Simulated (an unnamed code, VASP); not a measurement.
# Ca3Cd7F20 at 2 levels of theory: results, times and hardware

The system is an interface cell of composition Ca3Cd7F20. A run at the HSE06+SOC level (30 atoms, 4×4×1 k mesh) finished in 51 s in the unnamed code, on one NVIDIA GB200 GPU and 8 threads of an Arm Neoverse V2.

Cell: 30 atoms, edges of 3.807, 3.807 and 27.010 Å, angles of 90°. Single point with forces, populations and analysis of states, run with the unnamed code. Settings: plane waves to 420 eV with PAW; a 4×4×1 k mesh; noncollinear spin. HSE06+SOC took 51 s on one NVIDIA GB200 GPU and 8 threads of an Arm Neoverse V2. Result: gap 5.36 eV, largest force 0.033 eV/Å.

The cell is the same as above. Single point with forces, stress and fields on a grid, run with VASP 6.6.1. Settings: plane waves to 520 eV with PAW (Ca_sv, Cd, F); a 6×6×1 k mesh; no spin polarisation; PBEsol with 1 MPI rank on an Intel Xeon. Result: gap 3.09 eV, largest force 0.018 eV/Å.

The HSE06+SOC run was launched with `dft run in.yaml --threads 8 --pin off --max-ram 118750MiB --runs-dir r --events-out ev --progress --plain --backend cuda --devices 0, --max-vram 170GiB`.

Times are wall-clock times, each measured once on a host shared with other jobs, which makes it rough. Other jobs may have used the GPU too. The unnamed code was a development build of December 2026, and later builds may differ in speed. With spin, its times can include a search for a lower state. Gaps lie between the cell's highest filled and lowest empty level on the k mesh. The results hold for the settings shown, and need not be converged.
